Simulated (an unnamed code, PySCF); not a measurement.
# C3HBr2NS: results and run times by method

C3HBr2NS (SMILES Brc1ncsc1Br) has 8 atoms, and is taken here as neutral and with spin multiplicity 1. A run at the CCSD(T)/def2-SVP level (143 basis functions) needed 58 s in the unnamed code, on 2 threads of an Arm Neoverse V2. Every run below took under a minute.

Neighbour distances include: C–Br 1.87 to 1.88 Å, C–S 1.74 Å, C–N 1.30 to 1.36 Å, C–C 1.38 Å. Single points, computed with the unnamed code. Each one ran with 2 threads of an Arm Neoverse V2.
- MP2 (def2-TZVPP, 276 functions; 27 frozen orbitals): 15 s; energy −5712.42520 hartree, correlation energy −1.39473 hartree
- CCSD(T) (def2-SVP, 143 functions; 27 frozen orbitals): 58 s; energy −5711.26695 hartree, correlation energy −1.20365 hartree

No cost ratio is given, since the runs differ in settings.

Another geometry was used too. Neighbour distances include: C–Br 1.87 Å, C–S 1.73 Å, C–N 1.28 to 1.35 Å, C–C 1.37 Å. Single point, computed with PySCF 2.14.0 (with in-house routines). Settings: def2-SVP (143 functions); density fitting; continuum solvent, acetonitrile; PBE0. Result: energy −5714.35885 hartree, HOMO–LUMO gap 5.79 eV, dipole 2.87 D.

Another geometry was used too. Neighbour distances include: C–Br 1.87 Å, C–S 1.73 to 1.74 Å, C–N 1.28 to 1.35 Å, C–C 1.37 Å. Single point, computed with the unnamed code. Settings: def2-SVP (143 functions); no search from other starts. r²SCAN-D4 took 4.2 s on 2 threads of an Arm Neoverse V2. Result: energy −5715.14938 hartree, HOMO–LUMO gap 4.08 eV.

The CCSD(T)/def2-SVP run was launched with `dft run input.yaml --threads 2 --pin off --max-ram 5220MiB --events-out events.jsonl --progress --plain --runs-dir runs`.

Each time is the wall time of a single run on a host shared with other jobs, which makes it rough. The unnamed code was a development build of December 2026, and later builds may differ in speed. Unless noted, its times include a search for a lower state from other starts. The results hold for the settings shown, and need not be converged.
